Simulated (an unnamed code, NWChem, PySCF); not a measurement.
# The cost of calculations on C2H2FI

C2H2FI (SMILES FC=CI) has 6 atoms, and is taken here as neutral and with spin multiplicity 1. A run at the CCSD(T)/def2-SVP level (78 basis functions) needed 18 s in the unnamed code, on 1 thread of an Arm Neoverse V2.

Neighbour distances: C–I 2.06 Å, C–F 1.33 Å, C–C 1.32 Å, C–H 1.08 Å. Single points, run with the unnamed code. Settings: def2-SVP (78 functions); core potential. Each run used 1 thread of an Arm Neoverse V2.

| Method | Energy (hartree) | Correlation energy (hartree) | HOMO–LUMO gap (eV) | Wall time | Notes |
| --- | --- | --- | --- | --- | --- |
| PBE | −474.57747 | – | 4.33 | 4.5 s |  |
| revPBE | −474.77158 | – | 4.36 | 4.5 s |  |
| r²SCAN | −474.80716 | – | 4.78 | 9.3 s |  |
| HF | −472.80806 | – | 12.59 | 1.9 s |  |
| B3LYP | −474.87692 | – | 5.95 | 6.0 s |  |
| HSE06 | −474.59826 | – | 5.64 | 6.3 s |  |
| PBE0 | −474.60785 | – | 6.42 | 5.7 s |  |
| B2PLYP | −474.33895 | – | – | 8.4 s | 7 frozen orbitals |
| MP2 | −473.37208 | −0.56402 | – | 2.3 s | 7 frozen orbitals |
| RPA@PBE | −473.64110 | −0.86832 | – | 9.3 s | 7 frozen orbitals |
| CCSD(T) | −473.41579 | −0.60773 | – | 18 s | 7 frozen orbitals |

With matching settings and hardware, B2PLYP took about 1.9 times as long as PBE, MP2 about 0.52 times and RPA@PBE about 2.1 times. A ratio under one can come from fewer iterations or a quieter host. No ratio to PBE is drawn for CCSD(T), since the runs differ in settings. MP2 gives 93 % of the correlation energy of CCSD(T).

The geometry is the same as above. Single points, computed with NWChem 7.3.0. Each one ran with 1 thread of an Intel Xeon Platinum 8559C (Emerald Rapids).

| Method | Basis | Energy (hartree) | Correlation energy (hartree) | HOMO–LUMO gap (eV) | Dipole (D) | Notes |
| --- | --- | --- | --- | --- | --- | --- |
| BLYP | 3-21G | −7066.21498 | – | – | – | also forces |
| HF | def2-SVP (78 functions) | −472.80806 | – | – | – | core potential; also forces |
| PBE0 | def2-SVP (78 functions) | −474.60785 | – | 6.42 | 1.74 | core potential; also forces |
| CCSD(T) | def2-SVP (78 functions) | −473.41579 | −0.60773 | – | – | 7 frozen orbitals; core potential |

No ratio to BLYP/3-21G is drawn for PBE0/def2-SVP or CCSD(T)/def2-SVP, since the runs differ in settings.

Neighbour distances: C–I 2.06 Å, C–F 1.33 Å, C–C 1.32 Å, C–H 1.08 Å. Single points, run with PySCF 2.14.0. Hardware for each run: 1 thread of an Intel Xeon at 2.7 GHz.

| Method | Basis | Energy (hartree) | Correlation energy (hartree) | HOMO–LUMO gap (eV) | Dipole (D) | Notes |
| --- | --- | --- | --- | --- | --- | --- |
| BLYP | def2-TZVP (155 functions) | −474.91128 | – | 4.04 | 0.32 | core potential; also forces |
| HF | def2-SVP (78 functions) | −472.80638 | – | 12.48 | 0.60 | core potential; also forces |
| PBE0 | def2-SVP (78 functions) | −474.60568 | – | 6.29 | 0.42 | core potential; also forces |
| B2PLYP | 3-21G (62 functions) | −7065.32963 | – | – | – | 21 frozen orbitals |
| MP2 | def2-SVPD (114 functions) | −473.41206 | −0.59399 | – | – | 7 frozen orbitals; core potential; also forces |

The CCSD(T)/def2-SVP (unnamed code) run was launched with `dft run run.yaml --threads 1 --pin off --max-ram 2610MiB --events-out events.jsonl --progress --plain --runs-dir runs`.

Each time is the wall time of a single run on a shared host, where other jobs can slow it. The times of the unnamed code are those of a development build of December 2026. Unless noted, its times include a search for a lower state from other starts. The results hold for the settings shown, and need not be converged.
